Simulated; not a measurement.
# How long does CCSD(T) take for C8H15NO2Zr?

C8H15NO2Zr has 27 atoms, and is taken here as neutral and with spin multiplicity 1. A run at the CCSD(T)/def2-TZVPP level (607 basis functions) took 1.7 min, on one NVIDIA H100 GPU and 11 threads of an AMD EPYC 7R13 (Zen 3).

Neighbour distances include: Zr–O 1.94 to 1.96 Å, Zr–N 2.05 Å, Zr–C 2.53 to 3.09 Å, C–O 1.38 Å. Single points, run with an electronic-structure code. Settings: core potential. Each one ran with one NVIDIA H100 GPU and 11 threads of an AMD EPYC 7R13 (Zen 3).

| Method | Basis | Energy (hartree) | Correlation energy (hartree) | HOMO–LUMO gap (eV) | Dipole (D) | Wall time | Notes |
| --- | --- | --- | --- | --- | --- | --- | --- |
| LDA | def2-TZVPP (607 functions) | −561.97879 | – | 3.54 | – | 2.1 s |  |
| revPBE-D4 | def2-TZVPP (607 functions) | −566.46462 | – | 3.71 | – | 2.4 s |  |
| B97M-V | def2-TZVPP (607 functions) | −566.49560 | – | 4.12 | – | 3.3 s |  |
| r²SCAN-D4 | def2-TZVPP (607 functions) | −566.26240 | – | 4.03 | 1.10 | 2.9 s | also forces |
| BHLYP-D4 | def2-TZVPP (607 functions) | −566.14167 | – | 7.54 | – | 2.2 s |  |
| HSE06-D4 | def2-TZVPP (607 functions) | −565.89040 | – | 4.95 | – | 2.4 s |  |
| PBE0-D4 | def2-TZVPP (607 functions) | −565.92142 | – | 5.71 | – | 2.2 s |  |
| PBE-QIDH | def2-TZVPP (607 functions) | −565.77752 | – | – | – | 3.5 s | 11 frozen orbitals |
| MP2 | def2-QZVPP (1158 functions) | −565.36864 | −2.59538 | – | – | 6.5 s | 11 frozen orbitals |
| RPA@PBE | def2-TZVPP (607 functions) | −566.38441 | −3.78031 | – | – | 4.7 s | 11 frozen orbitals |
| CCSD(T) | def2-TZVPP (607 functions) | −565.31192 | −2.56592 | – | – | 1.7 min | 11 frozen orbitals |

No ratio to LDA/def2-TZVPP is drawn for the higher levels, because of different settings or a GPU on a shared host.

The CCSD(T)/def2-TZVPP run was launched with `dft run in.yaml --threads 11 --pin off --events-out ev --progress --plain --max-ram 110592MiB --backend cuda --devices 0, --max-vram 75GiB`.

Each time is the wall time of a single run on a shared host, where other jobs can slow it. The times of the program are those of a development build of December 2026. Unless noted, its times include a search for a lower state from other starts. The results hold for the settings shown, and need not be converged.
